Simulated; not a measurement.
Li12Pt: results and run times by method

Li12Pt has 13 atoms, and is taken here as neutral and with spin multiplicity 3, which need not be its ground state. A run at the CCSD(T)/def2-SVP level (140 basis functions) needed 12 min, on 4 threads of an Arm Neoverse V1, building on an earlier run.

Neighbour distances: Li–Pt 2.70 to 2.80 Å, Li–Li 2.79 to 2.92 Å. Single points, computed with an electronic-structure code. Settings: unrestricted; no search from other starts; core potential; started from an earlier run. Each run used 4 threads of an Arm Neoverse V1.

Method     Basis                      Energy (hartree)  Correlation energy (hartree)  Wall time  Notes
PBE-D4     def2-TZVP (208 functions)  −209.58351        –                             20 s
r²SCAN-D4  def2-TZVP (208 functions)  −209.79434        –                             43 s
PBE0-D4    def2-TZVP (208 functions)  −209.55688        –                             26 s
ωB97M-V    def2-TZVP (208 functions)  −209.54696        –                             2.9 min
B2PLYP     def2-TZVP (208 functions)  −209.48160        –                             25 s       no frozen orbitals
MP2        def2-TZVP (208 functions)  −208.97122        −1.06153                      17 s       no frozen orbitals
CCSD(T)    def2-SVP (140 functions)   −208.47302        −0.66879                      12 min     no frozen orbitals

No ratio to PBE-D4/def2-TZVP is drawn for the higher levels, because of different settings or a start from an earlier run. ⟨S²⟩ of the unrestricted determinant reaches 3.80, against 2.00 for a pure spin state. The T1 diagnostic reaches 0.064, so coupled cluster is less dependable here than usual.

The CCSD(T)/def2-SVP run was launched with:
    dft run in.yaml --threads 4 --pin off --events-out ev --progress --plain --max-ram 4787MiB

Each time is the wall time of a single run on a host shared with other jobs, which makes it rough. The program was a development build of December 2026, and later builds may differ in speed. The results hold for the settings shown, and need not be converged.
